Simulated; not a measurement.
# What r²SCAN and CCSD(T) cost for CHS2Si

CHS2Si (SMILES C1=S=[Si]=[S+]1) has 5 atoms, and is taken here with a charge of +1 and with spin multiplicity 1. A run at the CCSD(T)/def2-TZVP level (148 basis functions) took 54 s, on 1 thread of an Intel Xeon at 2.5 GHz (Skylake/Cascade Lake). Every run below took under a minute.

Neighbour distances: Si–S 2.29 Å, C–S 1.70 Å, C–H 1.10 Å. Single points, computed with an electronic-structure code. Each run used 1 thread of an Intel Xeon at 2.5 GHz (Skylake/Cascade Lake).

| Method | Basis | Energy (hartree) | Correlation energy (hartree) | HOMO–LUMO gap (eV) | Wall time | Notes |
| --- | --- | --- | --- | --- | --- | --- |
| PBE0 | def2-TZVPD (181 functions) | −1123.89232 | – | 4.30 | 19 s | also forces |
| CCSD(T) | def2-TZVP (148 functions) | −1122.84928 | −0.64357 | – | 54 s | 16 frozen orbitals |

No ratio is drawn from the two times, since the runs differ in settings.

Another geometry was used too. Neighbour distances: Si–S 2.36 Å, C–S 1.68 Å, C–H 1.08 Å. Single point, computed with an electronic-structure code. Settings: def2-SVP (73 functions); no search from other starts. r²SCAN-D4 took 4.5 s on 1 thread of an Intel Xeon at 2.5 GHz (Skylake/Cascade Lake). Result: energy −1123.80216 hartree.

The CCSD(T)/def2-TZVP run was launched with `dft run input.yaml --threads 1 --pin off --max-ram 2610MiB --events-out events.jsonl --progress --plain --runs-dir runs`.

Each time is the wall time of a single run on a shared host, where other jobs can slow it. The times of the program are those of a development build of December 2026. Unless noted, its times include a search for a lower state from other starts. The results hold for the settings shown, and need not be converged.
